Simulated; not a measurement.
# Timings for CH5AlClN: PBE and BHLYP

CH5AlClN (SMILES N[CH2][AlH][Cl]) has 9 atoms, and is taken here as neutral and with spin multiplicity 1. A geometry optimisation at the BHLYP-D4/def2-SVPD level (131 basis functions) finished in 2.6 min, on 2 threads of an Arm Neoverse N1. Every run below took under five minutes.

Neighbour distances at the start include: Al–Cl 2.13 Å, Al–C 1.99 Å, C–N 1.41 Å, Al–H 1.67 Å. Geometry optimisations, computed with an electronic-structure code.

| Method | Basis | Energy (hartree) | Dipole (D) | Wall time | Hardware |
| --- | --- | --- | --- | --- | --- |
| PBE-D4 | def2-SVP (89 functions) | −797.82141 | 4.32 | 21 s | 2 threads, Arm Neoverse V2 |
| BHLYP-D4 | def2-SVPD (131 functions) | −798.24073 | 4.38 | 2.6 min | 2 threads, Arm Neoverse N1 |

No cost ratio is given, since the runs differ in hardware and settings.

The BHLYP-D4/def2-SVPD run was launched with `dft run input.yaml --threads 2 --pin off --max-ram 3072MiB --backend cpu --events-out ev --progress --plain --runs-dir out`.

Times are wall-clock times, each measured once on a host shared with other jobs, which makes it rough. The program was a development build of December 2026, and later builds may differ in speed. Unless noted, its times include a search for a lower state from other starts. The results hold for the settings shown, and need not be converged.
